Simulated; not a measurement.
# MoH2S2O2: results and run times by method

MoH2S2O2 (SMILES [OH][Mo]([OH])(=[S])=[S]) has 7 atoms, and is taken here as neutral and with spin multiplicity 3, which need not be its ground state. A run at the CCSD(T)/def2-SVP level (105 basis functions) finished in 83 s, on 2 threads of an Arm Neoverse V1. Every run below took under five minutes.

Neighbour distances: Mo–S 2.19 Å, Mo–O 1.85 Å, O–H 0.97 Å. Single points, computed with an electronic-structure code. Settings: unrestricted; core potential. Each one ran with 2 threads of an Arm Neoverse V1.

| Method | Basis | Energy (hartree) | Correlation energy (hartree) | Wall time | Notes |
| --- | --- | --- | --- | --- | --- |
| MP2 | def2-TZVPP (230 functions) | −1015.01877 | −1.35913 | 70 s | 12 frozen orbitals |
| CCSD(T) | def2-SVP (105 functions) | −1014.20743 | −1.04710 | 83 s | 12 frozen orbitals |

No ratio is drawn from the two times, since the runs differ in settings.

Another geometry was used too. Neighbour distances: Mo–S 2.11 Å, Mo–O 1.85 Å, O–H 0.97 Å. Single point, run with an electronic-structure code. Settings: def2-TZVPD (230 functions); unrestricted; core potential. PBE0 took 66 s on 2 threads of an Arm Neoverse V1. Result: energy −1015.98163 hartree.

Another geometry was used too. Neighbour distances: Mo–S 2.28 Å, Mo–O 1.72 Å, O–H 0.97 Å. Single point, run with an electronic-structure code. Settings: def2-SVP (105 functions); unrestricted; no search from other starts; core potential. r²SCAN-D4 took 14 s on 2 threads of an Arm Neoverse V1. Result: energy −1015.81804 hartree.

The CCSD(T)/def2-SVP run was launched with `dft run input.yaml --threads 2 --pin off --max-ram 5220MiB --events-out events.jsonl --progress --plain --runs-dir runs`.

Times are wall-clock times, each measured once on a shared host, where other jobs can slow it. The times of the program are those of a development build of December 2026. Unless noted, its times include a search for a lower state from other starts. The results hold for the settings shown, and need not be converged.
